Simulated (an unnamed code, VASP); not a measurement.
# HgGeCl4: results and run times by method

The system is a crystal of composition HgGeCl4. A relaxation of cell and atoms at the r²SCAN+rVV10 level (6 atoms, 6×6×6 k mesh) took 27 min in VASP, with 1 MPI rank on an Intel Xeon.

Starting cell: 6 atoms, space group F-43m, edges of 5.727 Å, angles of 60°, 22.14 Å³ per atom. Relaxation of cell and atoms, computed with VASP 6.6.1. Settings: plane waves to 550 eV with PAW (Cl, Ge_d, Hg); a 6×6×6 k mesh; no spin polarisation. r²SCAN+rVV10 took 27 min with 1 MPI rank on an Intel Xeon. Result: relaxed volume 23.37 Å³/atom, no gap.

The time of r²SCAN+rVV10 includes a first relaxation with PBE, which took 5.8 min.

Starting cell: 6 atoms, space group P1, edges of 5.723, 5.713 and 5.631 Å, angles of 59.1°, 60.7° and 60°, 21.67 Å³ per atom. Relaxation of cell and atoms, computed with the unnamed code. Further output: fields on a grid. Settings: plane waves to 420 eV with PAW; a 4×4×4 k mesh; no spin polarisation; PBEsol. Result: relaxed volume 31.70 Å³/atom, gap 3.16 eV.

Each step of the r²SCAN+rVV10 run was launched with `mpirun -np 1 vasp_std > vasp.out`.

Times are wall-clock times, each measured once on a host shared with other jobs, which makes it rough. The unnamed code was a development build of December 2026. Gaps are read on the k mesh, which can miss the band edges. Results belong to these settings; their convergence is not shown here.
